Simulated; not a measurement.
# Timings for C4H5NS2: r²SCAN, CCSD(T) and more

C4H5NS2 (SMILES CSc1ccsn1) has 12 atoms, and is taken here as neutral and with spin multiplicity 1. A run at the CCSD(T)/def2-SVP level (131 basis functions) finished in 17 s, on 4 threads of an Arm Neoverse V1. Every run below took under a minute.

Neighbour distances include: N–S 1.68 Å, C–S 1.72 to 1.82 Å, C–N 1.32 Å, C–C 1.37 to 1.44 Å. Single points, run with an electronic-structure code. Each one ran with 4 threads of an Arm Neoverse V1.
- MP2 (def2-TZVPP, 309 functions; 15 frozen orbitals): 8.4 s; energy −1005.16704 hartree, correlation energy −1.19795 hartree
- CCSD(T) (def2-SVP, 131 functions; 15 frozen orbitals): 17 s; energy −1004.49752 hartree, correlation energy −1.05120 hartree

No ratio is drawn from the two times, since the runs differ in settings.

Another geometry was used too. Neighbour distances include: N–S 1.64 Å, C–S 1.72 to 1.81 Å, C–N 1.31 Å, C–C 1.36 to 1.42 Å. Single point, computed with an electronic-structure code. Settings: def2-SVP (131 functions); no search from other starts. r²SCAN-D4 took 1.9 s on 4 threads of an Arm Neoverse V1. Result: energy −1005.97721 hartree.

The CCSD(T)/def2-SVP run was launched with `dft run input.yaml --threads 4 --pin off --max-ram 7830MiB --events-out events.jsonl --progress --plain --runs-dir runs`.

Times are wall-clock times, each measured once on a host shared with other jobs, which makes it rough. The times of the program are those of a development build of December 2026. Unless noted, its times include a search for a lower state from other starts. Results belong to these settings; their convergence is not shown here.
